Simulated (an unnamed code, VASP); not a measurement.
# How long does HSE06 take for CuAl31HO48?

The system is a supercell of composition CuAl31HO48 with a charge of −1 per cell. A run at the HSE06 level (81 atoms, 1×1×1 k mesh) needed 52 s in the unnamed code, on 8 threads of an Arm Neoverse V2, building on an earlier run.

Cell: 81 atoms, edges of 10.361 Å, angles of 55.3°, 8.65 Å³ per atom. Single points with forces, run with the unnamed code. Settings: a 1×1×1 k mesh; no spin polarisation. Hardware for each run: 8 threads of an Arm Neoverse V2.

| Method | Basis | Gap (eV) | Largest force (eV/Å) | Wall time | Notes |
| --- | --- | --- | --- | --- | --- |
| PBE | PAW (an earlier set), 420 eV | 2.74 | 0.022 | 2.5 s | started from an earlier run |
| r²SCAN | PAW (an earlier set), 500 eV | 3.26 | 0.437 | 9.6 s |  |
| HSE06 | PAW (an earlier set), 420 eV | 4.81 | 0.804 | 52 s | started from an earlier run; also populations and analysis of states |

No ratio to PBE is drawn for r²SCAN or HSE06, since the runs differ in settings. The gap is 2.07 eV wider with HSE06 than with PBE.

The cell is the same as above. Single point with forces and stress, run with VASP 6.6.1. Settings: plane waves to 520 eV with PAW (Al, Cu, H, O); a 1×1×1 k mesh; no spin polarisation; HSE06 (PRECFOCK = Fast). Result: largest force 0.679 eV/Å.

The forces show that the atoms are well away from equilibrium.

The HSE06 (unnamed code) run was launched with `dft run input.yaml --threads 8 --pin off --max-ram 19783MiB --backend cpu --events-out ev --progress --plain --runs-dir out`.

Times are wall-clock times, each measured once on a shared host, where other jobs can slow it. The unnamed code was a development build of December 2026, and later builds may differ in speed. Gaps lie between the cell's highest filled and lowest empty level on the k mesh. The 1×1×1 mesh is coarse, and a denser one would cost more. Results belong to these settings; their convergence is not shown here.
